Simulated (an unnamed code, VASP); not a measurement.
What r²SCAN cost for Cu2PbTe2

The system is a crystal of composition Cu2PbTe2. A relaxation of cell and atoms at the r²SCAN+rVV10 level (10 atoms, 6×6×2 k mesh) needed 1.9 min in the unnamed code, on 4 threads of an Intel Xeon Platinum 8375C (Ice Lake).

Starting cell: 10 atoms, space group P6_3/mmc, edges of 4.209, 4.209 and 15.935 Å, angles of 90°, 90° and 120°, 24.45 Å³ per atom. Relaxation of cell and atoms, run with the unnamed code. Further output: fields on a grid. Settings: plane waves to 500 eV with PAW; a 6×6×2 k mesh; no spin polarisation. r²SCAN+rVV10 took 1.9 min on 4 threads of an Intel Xeon Platinum 8375C (Ice Lake). Result: relaxed volume 25.53 Å³/atom, no gap.

The cell is the same as at the start above. Single point with forces and stress, run with VASP 6.6.1. Settings: plane waves to 600 eV with PAW (Cu, Pb_d, Te); a 6×6×2 k mesh; no spin polarisation; PBEsol. Result: no gap, pressure 0.1 GPa, largest force 0.013 eV/Å.

The r²SCAN+rVV10 run was launched with:
    dft run input.yaml --threads 4 --pin off --max-ram 4608MiB --backend cpu --events-out ev --progress --plain --runs-dir out

Each time is the wall time of a single run on a host shared with other jobs, which makes it rough. The times of the unnamed code are those of a development build of December 2026. The results hold for the settings shown, and need not be converged.
